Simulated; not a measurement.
# YCo2C2 at 2 levels of theory: results, times and hardware

The system is a crystal of composition YCo2C2. A relaxation of cell and atoms at the r²SCAN level (5 atoms, 16×16×16 k mesh) finished in 5.9 min, on 1 thread of an Intel Xeon Platinum 8259CL (Cascade Lake). Every run below took under ten minutes.

Starting cell: 5 atoms, space group I4/mmm, edges of 5.541 Å, angles of 145.2°, 145.2° and 50°, 11.03 Å³ per atom. Relaxation of cell and atoms, run with an electronic-structure code. Settings: plane waves to 500 eV with PAW; a 16×16×16 k mesh; no spin polarisation. r²SCAN took 5.9 min on 1 thread of an Intel Xeon Platinum 8259CL (Cascade Lake). Result: relaxed volume 11.04 Å³/atom, no gap.

Starting cell: 5 atoms, space group I4/mmm, edges of 5.152 Å, angles of 138.7°, 138.7° and 59.9°, 11.82 Å³ per atom. Relaxation of cell and atoms, computed with an electronic-structure code. Settings: plane waves to 420 eV with PAW; an 8×8×8 k mesh; no spin polarisation. PBEsol took 85 s on 1 thread of an Arm Neoverse V1. Result: relaxed volume 10.80 Å³/atom, no gap.

The r²SCAN run was launched with `dft run input.yaml --threads 1 --pin off --max-ram 2560MiB --backend cpu --events-out ev --progress --plain --runs-dir out`.

Each time is the wall time of a single run on a shared host, where other jobs can slow it. The program was a development build of December 2026, and later builds may differ in speed. Results belong to these settings; their convergence is not shown here.
